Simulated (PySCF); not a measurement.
# C8H8O2S at 2 levels of theory: results, times and hardware

C8H8O2S (SMILES O=S1(=O)CCc2ccccc21) has 19 atoms, and is taken here as neutral and with spin multiplicity 1. An NMR calculation at the B3LYP/pcSseg-2 level (515 basis functions) took 2.0 min in PySCF, on 2 threads of an Intel Xeon 6975P-C (Granite Rapids). Every run below took under five minutes.

Neighbour distances: S–O 1.46 Å, C–S 1.78 to 1.81 Å, C–C 1.39 to 1.53 Å, C–H 1.09 to 1.10 Å. NMR calculations, computed with PySCF 2.14.0 (with in-house routines). Settings: density fitting. Each one ran with 2 threads of an Intel Xeon 6975P-C (Granite Rapids).
- B3LYP (pcSseg-2, 515 functions): 2.0 min; mean C shielding 61.4 ppm, mean H shielding 26.02 ppm, HOMO–LUMO gap 6.06 eV
- PBE0 (pcSseg-1, 234 functions; also field gradients): 32 s; mean C shielding 70.8 ppm, mean H shielding 25.91 ppm, HOMO–LUMO gap 6.52 eV

No cost ratio is given, since the runs differ in settings.

Times are wall-clock times, each measured once on a shared host, where other jobs can slow it. Results belong to these settings; their convergence is not shown here.
